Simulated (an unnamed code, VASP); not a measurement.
# The cost of calculations on TlInBr4

The system is a crystal of composition TlInBr4. A relaxation of cell and atoms at the r²SCAN+rVV10 level (6 atoms, 4×4×4 k mesh) needed 2.6 min in the unnamed code, on 2 threads of an Arm Neoverse V2.

Starting cell: 6 atoms, space group I-4, edges of 6.646 Å, angles of 104°, 104° and 121.1°, 36.48 Å³ per atom. Relaxation of cell and atoms, run with the unnamed code. Settings: plane waves to 500 eV with PAW; a 4×4×4 k mesh; no spin polarisation. r²SCAN+rVV10 took 2.6 min on 2 threads of an Arm Neoverse V2. Result: relaxed volume 33.92 Å³/atom, gap 3.70 eV.

The cell is the same as at the start above. Single point with forces, stress and fields on a grid, run with VASP 6.6.1. Settings: plane waves to 500 eV with PAW (Br, In_d, Tl_d); a 6×6×6 k mesh; no spin polarisation; PBEsol. Result: gap 3.16 eV, pressure 0.0 GPa, largest force 0.011 eV/Å.

The r²SCAN+rVV10 run was launched with `dft run input.yaml --threads 2 --pin off --max-ram 2211MiB --backend cpu --events-out ev --progress --plain --runs-dir out`.

Each time is the wall time of a single run on a host shared with other jobs, which makes it rough. The times of the unnamed code are those of a development build of December 2026. Gaps are read on the k mesh, which can miss the band edges. Results belong to these settings; their convergence is not shown here.
